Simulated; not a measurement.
# What r²SCAN and CCSD(T) cost for C3H9Ge2N

C3H9Ge2N (SMILES [CH3][Ge]([CH3])([GeH3])[C]#N) has 15 atoms, and is taken here as neutral and with spin multiplicity 1. A run at the CCSD(T)/def2-SVP level (165 basis functions) took 66 s, on 4 threads of an Arm Neoverse V1. Every run below took under five minutes.

Neighbour distances include: Ge–Ge 2.45 Å, Ge–C 1.96 to 1.97 Å, C–N 1.16 Å, Ge–H 1.54 to 1.55 Å. Single points, computed with an electronic-structure code. Each run used 4 threads of an Arm Neoverse V1.

| Method | Basis | Energy (hartree) | Correlation energy (hartree) | Wall time | Notes |
| --- | --- | --- | --- | --- | --- |
| MP2 | def2-TZVPP (346 functions) | −4325.32962 | −1.21395 | 13 s | 22 frozen orbitals |
| CCSD(T) | def2-SVP (165 functions) | −4324.50078 | −1.11292 | 66 s | 22 frozen orbitals |

No cost ratio is given, since the runs differ in settings.

Another geometry was used too. Neighbour distances include: Ge–Ge 2.41 Å, Ge–C 1.93 to 1.98 Å, C–N 1.15 Å, Ge–H 1.50 Å. Single point, run with an electronic-structure code. Settings: def2-SVP (165 functions); no search from other starts. r²SCAN-D4 took 2.5 s on 4 threads of an Arm Neoverse V1. Result: energy −4327.73008 hartree.

The CCSD(T)/def2-SVP run was launched with `dft run input.yaml --threads 4 --pin off --max-ram 7830MiB --events-out events.jsonl --progress --plain --runs-dir runs`.

Times are wall-clock times, each measured once on a shared host, where other jobs can slow it. The program was a development build of December 2026, and later builds may differ in speed. Unless noted, its times include a search for a lower state from other starts. The results hold for the settings shown, and need not be converged.
